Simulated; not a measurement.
# What PBE and CCSD(T) cost for Be5S4

Be5S4 has 9 atoms, and is taken here with a charge of +1 and with spin multiplicity 2. A run at the CCSD(T)/def2-SVP level (117 basis functions) finished in 86 s, on 4 threads of an Intel Xeon at 2.5 GHz, building on an earlier run. Every run below took under five minutes.

Neighbour distances: Be–S 1.87 to 2.27 Å, Be–Be 2.26 to 2.37 Å. Single points, computed with an electronic-structure code. Settings: unrestricted; no search from other starts; started from an earlier run. Each one ran with 4 threads of an Intel Xeon at 2.5 GHz.

| Method | Basis | Energy (hartree) | Correlation energy (hartree) | Wall time | Notes |
| --- | --- | --- | --- | --- | --- |
| PBE-D4 | def2-TZVP (243 functions) | −1665.78529 | – | 15 s | also forces |
| B97M-V | def2-TZVP (243 functions) | −1666.31673 | – | 39 s |  |
| r²SCAN-D4 | def2-TZVP (243 functions) | −1666.46742 | – | 25 s |  |
| HF | def2-TZVP (243 functions) | −1663.45049 | – | 24 s |  |
| PBE0-D4 | def2-TZVP (243 functions) | −1665.94041 | – | 28 s |  |
| B2PLYP | def2-TZVP (243 functions) | −1666.04202 | – | 27 s | 20 frozen orbitals |
| MP2 | def2-TZVP (243 functions) | −1664.42292 | −0.97242 | 22 s | 20 frozen orbitals |
| CCSD(T) | def2-SVP (117 functions) | −1663.49579 | −0.69751 | 86 s | 20 frozen orbitals |

No ratio to PBE-D4/def2-TZVP is drawn for the higher levels, since the runs differ in settings.

The CCSD(T)/def2-SVP run was launched with `dft run in.yaml --threads 4 --pin off --events-out ev --progress --plain --max-ram 4787MiB`.

Each time is the wall time of a single run on a host shared with other jobs, which makes it rough. The program was a development build of December 2026, and later builds may differ in speed. The results hold for the settings shown, and need not be converged.
